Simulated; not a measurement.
# C2HF2In at 2 levels of theory: results, times and hardware

C2HF2In (SMILES C#[C][In]([F])[F]) has 6 atoms, and is taken here as neutral and with spin multiplicity 3, which need not be its ground state. A run at the B3LYP/def2-SVPD level (126 basis functions) finished in 11 s, on 4 threads of an Arm Neoverse V1.

Neighbour distances: In–F 1.93 Å, In–C 2.04 Å, C–C 1.21 Å, C–H 1.07 Å. Single point with forces, computed with an electronic-structure code. Settings: def2-SVPD (126 functions); unrestricted; core potential. B3LYP took 11 s on 4 threads of an Arm Neoverse V1. Result: energy −466.29710 hartree, dipole 6.23 D.

Another geometry was used too. Neighbour distances: In–F 1.95 to 1.96 Å, In–C 2.12 Å, C–C 1.20 Å, C–H 1.06 Å. Single point, computed with an electronic-structure code. Settings: def2-SVP (87 functions); unrestricted; no search from other starts; core potential. r²SCAN-D4 took 4.5 s on 2 threads of an Arm Neoverse V1. Result: energy −466.14288 hartree.

The B3LYP/def2-SVPD run was launched with `dft run in.yaml --threads 4 --pin off --events-out ev --progress --plain --max-ram 10444MiB`.

Each time is the wall time of a single run on a host shared with other jobs, which makes it rough. The program was a development build of December 2026, and later builds may differ in speed. Unless noted, its times include a search for a lower state from other starts. The results hold for the settings shown, and need not be converged.
